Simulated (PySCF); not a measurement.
# How long does CAM-B3LYP take for HgH2OCl3?

HgH2OCl3 has 7 atoms, and is taken here with a charge of −1 and with spin multiplicity 1. A run at the CAM-B3LYP level (110 basis functions) needed 8.3 s in PySCF, on 2 threads of an Arm Neoverse V1, building on an earlier run. Every run below took under ten seconds.

Neighbour distances: Hg–Cl 2.41 to 2.49 Å, O–H 0.97 Å. No bond of normal length joins HgCl3 and H2O, which come within 2.38 Å. Single points with forces, computed with PySCF 2.14.0. Settings: Hg def2-SVP with ECP60, Cl def2-SVP, O def2-SVP, H def2-SVP (110 functions); density fitting; started from an earlier run. Hardware for each run: 2 threads of an Arm Neoverse V1.

| Method | Energy (hartree) | HOMO–LUMO gap (eV) | Wall time |
| --- | --- | --- | --- |
| HF | −1606.72841 | 12.27 | 3.0 s |
| CAM-B3LYP | −1610.17691 | 7.97 | 8.3 s |

No ratio is drawn from the two times, because of a start from an earlier run.

The CAM-B3LYP run was launched with `OMP_NUM_THREADS=2 python run.py`.

Times are wall-clock times, each measured once on a shared host, where other jobs can slow it. The results hold for the settings shown, and need not be converged.
